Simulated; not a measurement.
# Ge63BiH: results and run times by method

The system is a supercell of composition Ge63BiH with a charge of +1 per cell. A run at the HSE06 level (65 atoms, 1×1×1 shifted k mesh) finished in 1.7 min, on one NVIDIA GB200 GPU and 8 threads of an Arm Neoverse V2.

Cell: 65 atoms, edges of 11.351 Å, angles of 90°, 22.50 Å³ per atom. Single point with forces, populations and analysis of states, run with an electronic-structure code. Settings: plane waves to 420 eV with PAW; a 1×1×1 shifted k mesh; spin-polarised; symmetry off. HSE06 took 1.7 min on one NVIDIA GB200 GPU and 8 threads of an Arm Neoverse V2. Result: largest force 0.135 eV/Å.

At one k point in this cell, the results of HSE06 may be off.

Starting cell: 65 atoms, edges of 11.351 Å, angles of 90°, 22.50 Å³ per atom. Its atoms' positions may differ from those above. Relaxation of the atoms, computed with an electronic-structure code. Further output: populations. Settings: plane waves to 420 eV with PAW; a 1×1×1 shifted k mesh; spin-polarised; symmetry off. PBEsol took 13 s on one NVIDIA GB200 GPU and 8 threads of an Arm Neoverse V2. Result: no gap, net moment 0.01 μB.

The HSE06 run was launched with `dft run in.yaml --threads 8 --pin off --max-ram 118750MiB --runs-dir r --events-out ev --progress --plain --backend cuda --devices 0, --max-vram 170GiB`.

Times are wall-clock times, each measured once on a shared host, where other jobs can slow it. Other jobs may have used the GPU too. The times of the program are those of a development build of December 2026. With spin, its times can include a search for a lower state. The 1×1×1 mesh is coarse, and a denser one would cost more. Some runs may not have reached the lowest state. The results hold for the settings shown, and need not be converged.
